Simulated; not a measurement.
# How long does HSE06 take for Y31BN32?

The system is a supercell of composition Y31BN32. A run at the HSE06 level (64 atoms, 1×1×1 shifted k mesh) finished in 15 s, on one NVIDIA GB200 GPU and 8 threads of an Arm Neoverse V2. Every run below took under a minute.

Cell: 64 atoms, edges of 9.713 Å, angles of 90°, 14.32 Å³ per atom. Single point with forces, populations and analysis of states, computed with an electronic-structure code. Settings: plane waves to 420 eV with PAW; a 1×1×1 shifted k mesh; no spin polarisation; symmetry off. HSE06 took 15 s on one NVIDIA GB200 GPU and 8 threads of an Arm Neoverse V2. Result: gap 2.29 eV, largest force 0.530 eV/Å.

The forces show that the atoms are well away from equilibrium.

Starting cell: 64 atoms, edges of 9.713 Å, angles of 90°, 14.32 Å³ per atom. Its atoms' positions may differ from those above. Relaxation of the atoms, run with an electronic-structure code. Further output: populations. Settings: plane waves to 420 eV with PAW; a 1×1×1 shifted k mesh; no spin polarisation; symmetry off. PBEsol took 11 s on one NVIDIA GB200 GPU and 8 threads of an Arm Neoverse V2. Result: gap 1.29 eV.

The HSE06 run was launched with `dft run in.yaml --threads 8 --pin off --max-ram 118750MiB --runs-dir r --events-out ev --progress --plain --backend cuda --devices 0, --max-vram 170GiB`.

Times are wall-clock times, each measured once on a shared host, where other jobs can slow it. Other jobs may have used the GPU too. The times of the program are those of a development build of December 2026. Gaps lie between the cell's highest filled and lowest empty level on the k mesh. The results hold for the settings shown, and need not be converged.
